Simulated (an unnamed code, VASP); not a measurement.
# The cost of calculations on BaAg2O2

The system is a crystal of composition BaAg2O2. A relaxation of cell and atoms at the r²SCAN+rVV10 level (5 atoms, 8×8×8 k mesh) took 4.8 min in the unnamed code, on 2 threads of an Intel Xeon at 2.5 GHz (Skylake/Cascade Lake).

Starting cell: 5 atoms, space group R-3m, edges of 7.830 Å, angles of 27.8°, 18.42 Å³ per atom. Relaxation of cell and atoms, run with the unnamed code. Settings: plane waves to 500 eV with PAW; an 8×8×8 k mesh; no spin polarisation. r²SCAN+rVV10 took 4.8 min on 2 threads of an Intel Xeon at 2.5 GHz (Skylake/Cascade Lake). Result: relaxed volume 18.68 Å³/atom, gap 0.31 eV.

The cell is the same as at the start above. Single point with forces and stress, run with VASP 6.6.1. Settings: plane waves to 600 eV with PAW (Ag, Ba_sv, O); a 6×6×6 k mesh; no spin polarisation; PBEsol. Result: no gap, pressure 1.2 GPa, largest force 0.149 eV/Å.

The r²SCAN+rVV10 run was launched with `dft run input.yaml --threads 2 --pin off --max-ram 2211MiB --backend cpu --events-out ev --progress --plain --runs-dir out`.

Times are wall-clock times, each measured once on a shared host, where other jobs can slow it. The times of the unnamed code are those of a development build of December 2026. Gaps are read on the k mesh, which can miss the band edges. Results belong to these settings; their convergence is not shown here.
